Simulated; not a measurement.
# Sr5Ca3F16: results and run times by method

The system is a periodic cell of composition Sr5Ca3F16. A run at the r²SCAN level (96 atoms, 1×1×1 shifted k mesh) needed 11 s, on one NVIDIA H100 GPU and 4 threads of an AMD EPYC 7R13 (Zen 3). Every run below took under a minute.

Cell: 96 atoms, space group P-42m, edges of 11.268 Å, angles of 90°, 14.90 Å³ per atom. Single point with forces, populations, fields on a grid and analysis of states, computed with an electronic-structure code. Settings: plane waves to 500 eV with PAW; a 1×1×1 shifted k mesh; no spin polarisation; symmetry off. r²SCAN took 11 s on one NVIDIA H100 GPU and 4 threads of an AMD EPYC 7R13 (Zen 3). Result: gap 8.16 eV, largest force 0.038 eV/Å.

Starting cell: 96 atoms, edges of 11.261 Å, angles of 90°, 14.88 Å³ per atom. Relaxation of the atoms and part of the cell, run with an electronic-structure code. Further output: populations and fields on a grid. Settings: plane waves to 420 eV with PAW; a 1×1×1 shifted k mesh; no spin polarisation; symmetry off. PBEsol took 10 s on one NVIDIA H100 GPU and 4 threads of an AMD EPYC 7R13 (Zen 3). Result: relaxed volume 14.90 Å³/atom, gap 7.38 eV.

The r²SCAN run was launched with `dft run in.yaml --threads 4 --pin off --max-ram 42750MiB --runs-dir r --events-out ev --progress --plain --backend cuda --devices 0, --max-vram 37GiB`.

Times are wall-clock times, each measured once on a host shared with other jobs, which makes it rough. Other jobs may have used the GPU too. The times of the program are those of a development build of December 2026. Gaps are read on the k mesh, which can miss the band edges. The results hold for the settings shown, and need not be converged.
